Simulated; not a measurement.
# Timings for B6Bi: PBE, CCSD(T) and more

B6Bi has 7 atoms, and is taken here with a charge of +1 and with spin multiplicity 1. A run at the CCSD(T)/def2-TZVPP level (236 basis functions) needed 5.6 min, on 4 threads of an Arm Neoverse V2, building on an earlier run. Every run below took under ten minutes.

Neighbour distances: B–Bi 2.18 to 2.58 Å, B–B 1.56 to 1.73 Å. Single points, computed with an electronic-structure code. Settings: no search from other starts; core potential; started from an earlier run. Hardware for each run: 4 threads of an Arm Neoverse V2.

| Method | Basis | Energy (hartree) | Correlation energy (hartree) | HOMO–LUMO gap (eV) | Wall time | Notes |
| --- | --- | --- | --- | --- | --- | --- |
| PBE-D4 | def2-TZVP (236 functions) | −363.10964 | – | 1.62 | 2.5 s | also forces |
| B97M-V | def2-TZVP (236 functions) | −363.39017 | – | 1.96 | 8.0 s |  |
| r²SCAN-D4 | def2-TZVP (236 functions) | −363.30076 | – | 1.89 | 4.3 s |  |
| PBE0-D4 | def2-TZVP (236 functions) | −363.09431 | – | 3.23 | 3.0 s |  |
| r²SCAN0-D4 | def2-TZVP (236 functions) | −363.22375 | – | 3.38 | 5.5 s |  |
| ωB97X-V | def2-TZVP (236 functions) | −363.20733 | – | 7.17 | 7.5 s |  |
| MP2 | def2-TZVP (236 functions) | −362.17340 | −1.01196 | – | 3.9 s | 10 frozen orbitals |
| CCSD(T) | def2-TZVPP (236 functions) | −362.19510 | −1.03367 | – | 5.6 min | 10 frozen orbitals |

No ratio to PBE-D4/def2-TZVP is drawn for the higher levels, since the runs differ in settings.

The CCSD(T)/def2-TZVPP run was launched with `dft run in.yaml --threads 4 --pin off --events-out ev --progress --plain --max-ram 4787MiB`.

Times are wall-clock times, each measured once on a host shared with other jobs, which makes it rough. The times of the program are those of a development build of December 2026. Results belong to these settings; their convergence is not shown here.
